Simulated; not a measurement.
# CH5AlFSn: results and run times by method

CH5AlFSn has 9 atoms, and is taken here with a charge of +1 and with spin multiplicity 1. A run at the r²SCAN-D4/def2-SVP level (97 basis functions) took 2.9 s, on 2 threads of an Intel Xeon at 2.5 GHz (Skylake/Cascade Lake). Every run below took under ten seconds.

Neighbour distances: Sn–C 2.26 Å, Al–F 1.63 Å, Al–H 1.58 Å, C–H 1.10 to 1.11 Å. No bond of normal length joins CH3Sn and AlH2F, which come within 3.09 Å. Single points, computed with an electronic-structure code. Hardware for each run: 2 threads of an Intel Xeon at 2.5 GHz (Skylake/Cascade Lake).
- r²SCAN-D4 (def2-SVP, 97 functions; no search from other starts; core potential): 2.9 s; energy −597.23180 hartree
- HF (STO-3G, 51 functions): 1.1 s; energy −6340.47559 hartree

No cost ratio is given, since the runs differ in settings.

The r²SCAN-D4/def2-SVP run was launched with `dft run input.yaml --threads 2 --pin off --max-ram 4350MiB --events-out events.jsonl --progress --plain --runs-dir runs`.

Times are wall-clock times, each measured once on a host shared with other jobs, which makes it rough. The times of the program are those of a development build of December 2026. Unless noted, its times include a search for a lower state from other starts. The results hold for the settings shown, and need not be converged.
